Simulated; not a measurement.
# Hf31BiHO64 at 3 levels of theory: results, times and hardware

The system is a supercell of composition Hf31BiHO64. A run at the HSE06 level (97 atoms, 1×1×1 shifted k mesh) took 52 s, on one NVIDIA GB200 GPU and 8 threads of an Arm Neoverse V2. Every run below took under a minute.

Cell: 97 atoms, edges of 10.192, 10.353 and 10.541 Å, angles of 90°, 99.6° and 90°, 11.31 Å³ per atom. Single points with forces, populations and analysis of states, run with an electronic-structure code. Settings: a 1×1×1 shifted k mesh; no spin polarisation; symmetry off.
- PBE (plane waves to 420 eV with PAW): 5.9 s on one NVIDIA H100 GPU and 4 threads of an AMD EPYC 7R13 (Zen 3); gap 3.40 eV, largest force 0.263 eV/Å
- r²SCAN (plane waves to 500 eV with PAW): 11 s on one NVIDIA H100 GPU and 4 threads of an AMD EPYC 7R13 (Zen 3); gap 3.74 eV, largest force 0.675 eV/Å
- HSE06 (plane waves to 420 eV with PAW): 52 s on one NVIDIA GB200 GPU and 8 threads of an Arm Neoverse V2; gap 4.62 eV, largest force 0.820 eV/Å

No ratio to PBE is drawn for r²SCAN or HSE06, since the runs differ in hardware or settings. The gap is 1.22 eV wider with HSE06 than with PBE.

The HSE06 run was launched with `dft run in.yaml --threads 8 --pin off --max-ram 118750MiB --runs-dir r --events-out ev --progress --plain --backend cuda --devices 0, --max-vram 170GiB`.

Times are wall-clock times, each measured once on a host shared with other jobs, which makes it rough. Other jobs may have used the GPU too. The program was a development build of December 2026, and later builds may differ in speed. Gaps lie between the cell's highest filled and lowest empty level on the k mesh. Results belong to these settings; their convergence is not shown here.
